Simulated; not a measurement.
# The cost of calculations on Ga9Sb9

The system is a supercell of composition Ga9Sb9. A run at the HSE06 level (18 atoms, 6×6×1 k mesh) needed 5.8 min, on 4 threads of an Intel Xeon Platinum 8488C (Sapphire Rapids). Every run below took under ten minutes.

Cell: 18 atoms, edges of 4.394, 4.394 and 32.291 Å, angles of 90°, 90° and 120°, 30.00 Å³ per atom. Single points with fields on a grid, computed with an electronic-structure code. Settings: plane waves to 420 eV with PAW (an earlier set); no spin polarisation. Hardware for each run: 4 threads of an Intel Xeon Platinum 8488C (Sapphire Rapids).

| Method | k mesh | Gap (eV) | Wall time | Notes |
| --- | --- | --- | --- | --- |
| PBE | 9×9×1 | none | 25 s | also forces |
| HSE06 | 6×6×1 | 0.43 | 5.8 min |  |

No cost ratio is given, since the runs differ in settings.

Another structure of this composition, at the start: 18 atoms, edges of 4.317, 4.317 and 31.726 Å, angles of 90°, 90° and 120°, 28.45 Å³ per atom. Relaxation of the atoms and part of the cell, computed with an electronic-structure code. Settings: plane waves to 500 eV with PAW (an earlier set); a 6×6×1 k mesh; no spin polarisation. r²SCAN+rVV10 took 63 s on 4 threads of an AMD EPYC 9R45 (Zen 5). Result: relaxed volume 28.42 Å³/atom, gap 0.51 eV.

The HSE06 run was launched with `dft run input.yaml --threads 4 --pin off --max-ram 10240MiB --backend cpu --events-out ev --progress --plain --runs-dir out`.

Times are wall-clock times, each measured once on a shared host, where other jobs can slow it. The times of the program are those of a development build of December 2026. Gaps lie between the cell's highest filled and lowest empty level on the k mesh. Results belong to these settings; their convergence is not shown here.
